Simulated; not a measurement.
# How long does r²SCAN take for PtGa5?

The system is a crystal of composition PtGa5. A run at the r²SCAN level (12 atoms, 8×8×8 k mesh) took 3.2 min, on 1 thread of an Arm Neoverse V2. Every run below took under ten minutes.

Cell: 12 atoms, space group I4/mcm, edges of 6.820 Å, angles of 122.8°, 122.8° and 85.3°, 17.85 Å³ per atom. Single points with forces and stress, computed with an electronic-structure code. Settings: an 8×8×8 k mesh; no spin polarisation. Hardware for each run: 1 thread of an Arm Neoverse V2.

| Method | Basis | Gap (eV) | Pressure (GPa) | Largest force (eV/Å) | Wall time | Notes |
| --- | --- | --- | --- | --- | --- | --- |
| PBE | PAW, 420 eV | none | 0.0 | 0.002 | 6.4 min | also bands on a path, DOS, populations and fields on a grid |
| r²SCAN | PAW, 500 eV | none | −3.9 | 0.095 | 3.2 min |  |

No cost ratio is given, since the runs differ in settings.

The r²SCAN run was launched with `dft run input.yaml --threads 1 --pin off --max-ram 2560MiB --backend cpu --events-out ev --progress --plain --runs-dir out`.

Each time is the wall time of a single run on a host shared with other jobs, which makes it rough. The program was a development build of December 2026, and later builds may differ in speed. Results belong to these settings; their convergence is not shown here.
